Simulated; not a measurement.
# The cost of calculations on C8Co2O8

C8Co2O8 has 18 atoms, and is taken here as neutral and with spin multiplicity 1. A run at the CCSD(T)/def2-SVP level (286 basis functions) needed 95 s, on one NVIDIA H100 GPU and 2 threads of an AMD EPYC 7R13 (Zen 3), building on an earlier run. Every run below took under five minutes.

Neighbour distances: Co–Co 2.50 Å, Co–C 1.79 to 1.94 Å, C–O 1.15 to 1.17 Å. Single points, computed with an electronic-structure code. Settings: no search from other starts; started from an earlier run. Hardware for each run: one NVIDIA H100 GPU and 2 threads of an AMD EPYC 7R13 (Zen 3).

| Method | Basis | Energy (hartree) | Correlation energy (hartree) | HOMO–LUMO gap (eV) | Wall time | Notes |
| --- | --- | --- | --- | --- | --- | --- |
| PBE-D4 | def2-SVP (286 functions) | −3670.04262 | – | 2.88 | 4.9 s |  |
| r²SCAN-D4 | def2-TZVP (586 functions) | −3672.37177 | – | 3.11 | 6.5 s | density fitting |
| PBE0-D4 | def2-SVP (286 functions) | −3669.84153 | – | 4.84 | 4.9 s |  |
| MP2 | def2-TZVP (586 functions) | −3669.60977 | −4.98105 | – | 17 s | 26 frozen orbitals |
| CCSD(T) | def2-SVP (286 functions) | −3666.96819 | −3.80248 | – | 95 s | 26 frozen orbitals |

No ratio to PBE-D4/def2-SVP is drawn for the higher levels, because of different settings or a start from an earlier run. The T1 diagnostic reaches 0.051, so coupled cluster is less dependable here than usual.

The CCSD(T)/def2-SVP run was launched with `dft run in.yaml --threads 2 --pin off --events-out ev --progress --plain --max-ram 22528MiB --backend cuda --devices 0, --max-vram 18GiB`.

Each time is the wall time of a single run on a shared host, where other jobs can slow it. Other jobs may have used the GPU too. The times of the program are those of a development build of December 2026. Results belong to these settings; their convergence is not shown here.
